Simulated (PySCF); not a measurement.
# CH9BrGe2SSi: results and run times by method

CH9BrGe2SSi (SMILES [SiH3][CH2][GeH2][S][GeH2][Br]) has 15 atoms, and is taken here as neutral and with spin multiplicity 1. A TDDFT calculation at the CAM-B3LYP/def2-SVPD level (260 basis functions) took 2.2 min in PySCF, on 1 thread of an Arm Neoverse V1. Every run below took under five minutes.

Neighbour distances include: Ge–Br 2.32 Å, Ge–S 2.21 to 2.25 Å, Ge–C 1.95 Å, Si–C 1.88 Å. TDDFT calculation with polarisability, computed with PySCF 2.14.0 (with in-house routines). Settings: def2-SVPD (260 functions); density fitting; continuum solvent, dichloromethane. CAM-B3LYP (6 singlets) took 2.2 min on 1 thread of an Arm Neoverse V1. Result: lowest singlet excitation 5.35 eV, HOMO–LUMO gap 8.59 eV.

Another geometry was used too. Neighbour distances include: Ge–Br 2.29 Å, Ge–S 2.20 to 2.24 Å, Ge–C 1.97 Å, Si–C 1.91 Å. NMR calculation, computed with PySCF 2.14.0 (with in-house routines). Settings: 6-31G* (164 functions); density fitting. KT3 took 78 s on 1 thread of an Intel Xeon Platinum 8259CL (Cascade Lake). Result: mean C shielding 190.8 ppm, mean H shielding 28.49 ppm, HOMO–LUMO gap 4.75 eV.

Times are wall-clock times, each measured once on a host shared with other jobs, which makes it rough. Results belong to these settings; their convergence is not shown here.
